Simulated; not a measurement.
# How long does B3LYP take for C8H18?

C8H18 (SMILES CC(C)CCC(C)C) has 26 atoms, and is taken here as neutral and with spin multiplicity 1. A run at the B3LYP-D4/def2-TZVP level (356 basis functions) needed 24 s, on 4 threads of an Intel Xeon at 2.5 GHz (Skylake/Cascade Lake).

Neighbour distances: C–C 1.52 to 1.53 Å, C–H 1.09 to 1.10 Å. The geometry need not be a minimum. Single points, computed with an electronic-structure code.

| Method | Basis | Energy (hartree) | Correlation energy (hartree) | HOMO–LUMO gap (eV) | Dipole (D) | Wall time | Hardware | Notes |
| --- | --- | --- | --- | --- | --- | --- | --- | --- |
| HF | STO-3G (58 functions) | −309.77988 | – | 25.89 | 0.05 | 4.8 s | 1 thread, Arm Neoverse V2 | also forces |
| B3LYP-D4 | def2-TZVP (356 functions) | −315.86368 | – | – | 0.18 | 24 s | 4 threads, Intel Xeon at 2.5 GHz (Skylake/Cascade Lake) | also forces |
| PBE0 | def2-SVP (202 functions) | −315.08801 | – | 10.28 | 0.11 | 65 s | 1 thread, Arm Neoverse V2 | also forces |
| r²SCAN50 | STO-3G (58 functions) | −311.80353 | – | – | – | 7.5 s | 1 thread, Arm Neoverse V1 |  |
| MP2 | STO-3G (58 functions) | −310.19474 | −0.41492 | – | – | 1.2 s | 1 thread, Arm Neoverse V1 | 8 frozen orbitals |
| RPA@PBE | STO-3G (58 functions) | −310.59651 | −0.83045 | – | – | 6.0 s | 1 thread, Arm Neoverse V1 | 8 frozen orbitals |
| CCSD(T) | STO-3G (58 functions) | −310.33319 | −0.55337 | – | – | 3.3 s | 1 thread, Arm Neoverse V1 | 8 frozen orbitals |

With matching settings and hardware, RPA@PBE/STO-3G took about 0.80 times as long as r²SCAN50/STO-3G. A ratio under one can come from fewer iterations or a quieter host. No ratio to r²SCAN50/STO-3G is drawn for MP2/STO-3G or CCSD(T)/STO-3G, because of different settings or possibly different loads on the hosts. MP2/STO-3G gives 75 % of the correlation energy of CCSD(T)/STO-3G.

Another geometry was used too. Neighbour distances: C–C 1.53 Å, C–H 1.09 to 1.10 Å. Single points, run with an electronic-structure code. Settings: def2-TZVPP. Each one ran with 4 threads of an Intel Xeon at 2.5 GHz (Skylake/Cascade Lake).

| Method | Energy (hartree) | Dipole (D) | Wall time | Notes |
| --- | --- | --- | --- | --- |
| PBE-D4 | −315.37737 | 0.17 | 20 s | also forces |
| r²SCAN-D4 | −315.62270 | 0.17 | 27 s | also forces |
| B2PLYP | −315.50712 | – | 46 s |  |

With matching settings and hardware, r²SCAN-D4 took about 1.3 times as long as PBE-D4. No ratio to PBE-D4 is drawn for B2PLYP, since the runs differ in settings.

The B3LYP-D4/def2-TZVP run was launched with `dft run input.yaml --threads 4 --pin off --max-ram 11264MiB --backend cpu --events-out ev --progress --plain --runs-dir out`.

Each time is the wall time of a single run on a shared host, where other jobs can slow it. The program was a development build of December 2026, and later builds may differ in speed. Unless noted, its times include a search for a lower state from other starts. The results hold for the settings shown, and need not be converged.
